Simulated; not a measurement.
The cost of calculations on CuSb

The system is a crystal of composition CuSb. A run at the r²SCAN level (2 atoms, 12×12×12 k mesh) finished in 4.2 s, on 2 threads of an Arm Neoverse V2. Every run below took under ten seconds.

Cell: 2 atoms, space group Fm-3m, edges of 3.835 Å, angles of 60°, 19.94 Å³ per atom. Single points with forces and stress, computed with an electronic-structure code. Settings: no spin polarisation. Each run used 2 threads of an Arm Neoverse V2.

Method  Basis        k mesh    Gap (eV)  Pressure (GPa)  Wall time
PBE     PAW, 420 eV  6×6×6     none      0.0             0.62 s
r²SCAN  PAW, 500 eV  12×12×12  none      −1.9            4.2 s

No cost ratio is given, since the runs differ in settings.

The r²SCAN run was launched with:
    dft run input.yaml --threads 2 --pin off --max-ram 2662MiB --backend cpu --events-out ev --progress --plain --runs-dir out

Each time is the wall time of a single run on a shared host, where other jobs can slow it. The program was a development build of December 2026, and later builds may differ in speed. The results hold for the settings shown, and need not be converged.
